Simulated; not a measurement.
The cost of calculations on C6Al

C6Al has 7 atoms, and is taken here with a charge of −1 and with spin multiplicity 1. A run at the CCSD(T)/def2-TZVPPD level (270 basis functions) finished in 14 min, on 4 threads of an Arm Neoverse V2, building on an earlier run.

Neighbour distances: Al–C 1.97 to 2.30 Å, C–C 1.28 to 1.44 Å. Single points, run with an electronic-structure code. Settings: no search from other starts. Each one ran with 4 threads of an Arm Neoverse V2.

Method     Basis                        Energy (hartree)  Correlation energy (hartree)  HOMO–LUMO gap (eV)  Wall time  Notes
LDA        def2-TZVPD (265 functions)   −467.81405        –                             1.42                2.0 s      started from an earlier run
BLYP-D4    def2-TZVPD (265 functions)   −470.90560        –                             1.46                3.7 s      started from an earlier run
r²SCAN-D4  def2-TZVPD (265 functions)   −470.78173        –                             1.65                7.5 s      started from an earlier run
HF         STO-3G (39 functions)        −462.90380        –                             9.67                0.15 s
BHLYP-D4   def2-TZVPD (265 functions)   −470.78005        –                             4.12                7.0 s      started from an earlier run
PBE0-D4    def2-TZVPD (265 functions)   −470.54101        –                             2.80                6.5 s      started from an earlier run
MP2        def2-TZVPD (265 functions)   −469.92456        −0.99523                      –                   6.5 s      11 frozen orbitals; started from an earlier run
CCSD(T)    def2-TZVPPD (270 functions)  −469.98730        −1.05789                      –                   14 min     11 frozen orbitals; started from an earlier run

No ratio to LDA/def2-TZVPD is drawn for the higher levels, because of different settings or a start from an earlier run. The highest filled level lies above zero in at least one run, where the extra charge is then held only by the finite basis.

The CCSD(T)/def2-TZVPPD run was launched with:
    dft run in.yaml --threads 4 --pin off --events-out ev --progress --plain --max-ram 4787MiB

Each time is the wall time of a single run on a host shared with other jobs, which makes it rough. The program was a development build of December 2026, and later builds may differ in speed. The results hold for the settings shown, and need not be converged.
